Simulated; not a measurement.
# The cost of calculations on Hf3O6

Hf3O6 has 9 atoms, and is taken here with a charge of +1 and with spin multiplicity 2. A run at the PBE0-D4/def2-TZVP level (306 basis functions) took 33 s, on 4 threads of an Intel Xeon 6975P-C (Granite Rapids).

Neighbour distances: Hf–Hf 3.65 to 3.66 Å, Hf–O 1.79 to 1.98 Å. Single points, computed with an electronic-structure code. Settings: def2-TZVP (306 functions); unrestricted; no search from other starts; core potential. Each one ran with 4 threads of an Intel Xeon 6975P-C (Granite Rapids).
- PBE-D4 (started from an earlier run): 17 s; energy −595.40722 hartree
- r²SCAN-D4 (started from an earlier run): 57 s; energy −595.63587 hartree
- PBE0-D4: 33 s; energy −595.22415 hartree

No ratio to PBE-D4 is drawn for r²SCAN-D4 or PBE0-D4, because of different settings or a start from an earlier run.

The PBE0-D4 run was launched with `dft run in.yaml --threads 4 --pin off --events-out ev --progress --plain --max-ram 6963MiB`.

Times are wall-clock times, each measured once on a host shared with other jobs, which makes it rough. The times of the program are those of a development build of December 2026. The results hold for the settings shown, and need not be converged.
